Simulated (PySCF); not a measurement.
# How long does ωB97X take for NdH3S3?

NdH3S3 has 7 atoms, and is taken here as neutral and with spin multiplicity 1. A run at the ωB97X level (102 basis functions) needed 8.1 s in PySCF, on 2 threads of an Arm Neoverse V2, building on an earlier run.

Neighbour distances: Nd–S 2.66 Å, S–H 1.36 Å. Single points with forces, computed with PySCF 2.14.0. Settings: Nd lcecp-1-SVP with ECP49, S def2-SVP, H def2-SVP (102 functions); density fitting; 3 f electrons in the core, outside the multiplicity; started from an earlier run. Each one ran with 2 threads of an Arm Neoverse V2.

| Method | Energy (hartree) | HOMO–LUMO gap (eV) | Dipole (D) | Wall time |
| --- | --- | --- | --- | --- |
| BP86 | −1230.27750 | 3.10 | 1.43 | 5.9 s |
| PBE | −1229.58002 | 3.00 | 1.41 | 5.9 s |
| M06-L | −1230.09834 | 4.00 | 1.58 | 8.7 s |
| ωB97X | −1230.07200 | 8.86 | 1.66 | 8.1 s |

No ratio to PBE is drawn for M06-L or ωB97X, because of a start from an earlier run.

The ωB97X run was launched with `OMP_NUM_THREADS=2 python run.py`.

Each time is the wall time of a single run on a host shared with other jobs, which makes it rough. Results belong to these settings; their convergence is not shown here.
